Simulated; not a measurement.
# Timings for CH5Al: PBE, CCSDT(Q) and more

CH5Al has 7 atoms, and is taken here as neutral and with spin multiplicity 5, which need not be its ground state. A run at the CCSDT(Q)/cc-pVTZ level (134 basis functions) finished in 2.4 min, on one NVIDIA H100 GPU and 2 threads of an AMD EPYC 7R13 (Zen 3). Every run below took under five minutes.

Neighbour distances: Al–C 2.24 Å, Al–H 1.60 to 1.65 Å, C–H 1.08 to 1.09 Å. Single points, computed with an electronic-structure code.

| Method | Basis | Energy (hartree) | Correlation energy (hartree) | Wall time | Hardware | Notes |
| --- | --- | --- | --- | --- | --- | --- |
| PBE | cc-pVTZ (134 functions) | −283.01398 | – | 7.0 s | 1 × NVIDIA H100 + 2 threads, AMD EPYC 7R13 (Zen 3) | unrestricted |
| B97M-V | cc-pVTZ (134 functions) | −283.14687 | – | 8.0 s | 1 × NVIDIA H100 + 2 threads, AMD EPYC 7R13 (Zen 3) | unrestricted |
| r²SCAN | cc-pVTZ (134 functions) | −283.16697 | – | 7.0 s | 1 × NVIDIA H100 + 2 threads, AMD EPYC 7R13 (Zen 3) | unrestricted |
| HF | cc-pVTZ (134 functions) | −282.39815 | – | 4.0 s | 1 thread, AMD EPYC 7R13 (Zen 3) | unrestricted |
| B3LYP | cc-pVTZ (134 functions) | −283.23714 | – | 7.0 s | 1 × NVIDIA H100 + 2 threads, AMD EPYC 7R13 (Zen 3) | unrestricted |
| PBE0 | cc-pVTZ (134 functions) | −283.04444 | – | 9.0 s | 1 × NVIDIA H100 + 2 threads, AMD EPYC 7R13 (Zen 3) | unrestricted |
| ωB97M-V | cc-pVTZ (134 functions) | −283.13370 | – | 14 s | 1 × NVIDIA H100 + 2 threads, AMD EPYC 7R13 (Zen 3) | unrestricted |
| B2PLYP | cc-pVTZ (134 functions) | −283.04020 | – | 8.0 s | 1 × NVIDIA H100 + 2 threads, AMD EPYC 7R13 (Zen 3) | 6 frozen orbitals; unrestricted |
| MP2 | def2-mTZVP (56 functions) | −282.53673 | −0.15955 | 1.4 s | 1 thread, AMD EPYC 7B13 (Zen 3) | 6 frozen orbitals; unrestricted; also forces |
| RPA@PBE | cc-pVTZ (134 functions) | −282.85808 | −0.48876 | 7.0 s | 1 × NVIDIA H100 + 2 threads, AMD EPYC 7R13 (Zen 3) | 6 frozen orbitals; unrestricted |
| SC-NEVPT2(4,9) | STO-3G (19 functions) | −278.85252 | – | 0.36 s | 1 thread, AMD EPYC 7B13 (Zen 3) | restricted open-shell |
| CCSD(T) | cc-pVTZ (134 functions) | −282.67312 | −0.27497 | 13 s | 1 × NVIDIA H100 + 2 threads, AMD EPYC 7R13 (Zen 3) | 6 frozen orbitals; unrestricted |
| CCSDT(Q) | cc-pVTZ (134 functions) | −282.67520 | −0.27704 | 2.4 min | 1 × NVIDIA H100 + 2 threads, AMD EPYC 7R13 (Zen 3) | 6 frozen orbitals; unrestricted |

No ratio to PBE/cc-pVTZ is drawn for the higher levels, because of different hardware or settings or searches for a lower state. CCSDT(Q)/cc-pVTZ lies 2.08 millihartree below CCSD(T)/cc-pVTZ.

The CCSDT(Q)/cc-pVTZ run was launched with `dft run in.yaml --threads 2 --pin off --events-out ev --progress --plain --max-ram 24576MiB --backend cuda --devices 0, --max-vram 18GiB`.

Each time is the wall time of a single run on a shared host, where other jobs can slow it. Other jobs may have used the GPU too. The times of the program are those of a development build of December 2026. Unless noted, its times include a search for a lower state from other starts. The results hold for the settings shown, and need not be converged.
